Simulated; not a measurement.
InGeSi2H at 2 levels of theory: results, times and hardware

InGeSi2H (SMILES [SiH]1=[Si]2[Ge][In]12) has 5 atoms, and is taken here as neutral and with spin multiplicity 1. A run at the r²SCAN-D4/def2-SVP level (99 basis functions) finished in 2.2 s, on 1 thread of an Intel Xeon 6975P-C (Granite Rapids). Every run below took under ten seconds.

Neighbour distances include: In–Ge 3.03 Å, In–Si 2.91 to 2.94 Å, Ge–Si 2.22 Å, Si–Si 2.26 Å. Single points, run with an electronic-structure code. Hardware for each run: 1 thread of an Intel Xeon 6975P-C (Granite Rapids).

Method     Basis                    Energy (hartree)  HOMO–LUMO gap (eV)  Wall time  Notes
r²SCAN-D4  def2-SVP (99 functions)  −2846.25755       0.96                2.2 s      no search from other starts; core potential
HF         STO-3G (64 functions)    −8306.20845       –                   2.2 s

No cost ratio is given, since the runs differ in settings.

The r²SCAN-D4/def2-SVP run was launched with:
    dft run input.yaml --threads 1 --pin off --max-ram 2610MiB --events-out events.jsonl --progress --plain --runs-dir runs

Each time is the wall time of a single run on a host shared with other jobs, which makes it rough. The times of the program are those of a development build of December 2026. Unless noted, its times include a search for a lower state from other starts. Results belong to these settings; their convergence is not shown here.
